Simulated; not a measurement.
# The cost of calculations on GeH2SCl2

GeH2SCl2 has 6 atoms, and is taken here as neutral and with spin multiplicity 3, which need not be its ground state. A run at the CCSD(T)/def2-QZVPP level (359 basis functions) needed 74 s, on one NVIDIA H100 GPU and 1 thread of an AMD EPYC 7R13 (Zen 3). Every run below took under five minutes.

Neighbour distances: Ge–Cl 2.14 to 2.15 Å, Ge–S 2.20 Å, Ge–H 1.53 Å, S–H 1.35 Å. The geometry need not be a minimum. Single points, run with an electronic-structure code. Settings: unrestricted.

| Method | Basis | Energy (hartree) | Correlation energy (hartree) | Wall time | Hardware | Notes |
| --- | --- | --- | --- | --- | --- | --- |
| PBE | def2-TZVP (171 functions) | −3395.91261 | – | 24 s | 1 thread, AMD EPYC 7R13 (Zen 3) |  |
| r²SCAN | def2-TZVP (171 functions) | −3396.67603 | – | 44 s | 1 thread, AMD EPYC 7R13 (Zen 3) |  |
| B3LYP | def2-TZVP (171 functions) | −3396.85945 | – | 35 s | 1 thread, AMD EPYC 7R13 (Zen 3) |  |
| PBE0 | def2-TZVP (171 functions) | −3396.06460 | – | 25 s | 1 thread, AMD EPYC 7R13 (Zen 3) |  |
| ωB97M-V | def2-TZVP (171 functions) | −3396.57239 | – | 76 s | 1 thread, AMD EPYC 7R13 (Zen 3) |  |
| B2PLYP | def2-TZVP (171 functions) | −3395.95487 | – | 32 s | 1 thread, AMD EPYC 7R13 (Zen 3) | 29 frozen orbitals |
| CCSD(T) | def2-TZVPP (202 functions) | −3393.77142 | −0.74194 | 41 s | 1 × NVIDIA H100 + 1 thread, AMD EPYC 7R13 (Zen 3) | 29 frozen orbitals |
| CCSD(T) | def2-QZVPP (359 functions) | −3393.91453 | −0.80463 | 74 s | 1 × NVIDIA H100 + 1 thread, AMD EPYC 7R13 (Zen 3) | 29 frozen orbitals |

No ratio to PBE/def2-TZVP is drawn for the higher levels, because of different hardware or settings or searches for a lower state.

The CCSD(T)/def2-QZVPP run was launched with `dft run in.yaml --threads 1 --pin off --events-out ev --progress --plain --max-ram 24576MiB --backend cuda --devices 0, --max-vram 18GiB`.

Each time is the wall time of a single run on a shared host, where other jobs can slow it. Other jobs may have used the GPU too. The times of the program are those of a development build of December 2026. Unless noted, its times include a search for a lower state from other starts. The results hold for the settings shown, and need not be converged.
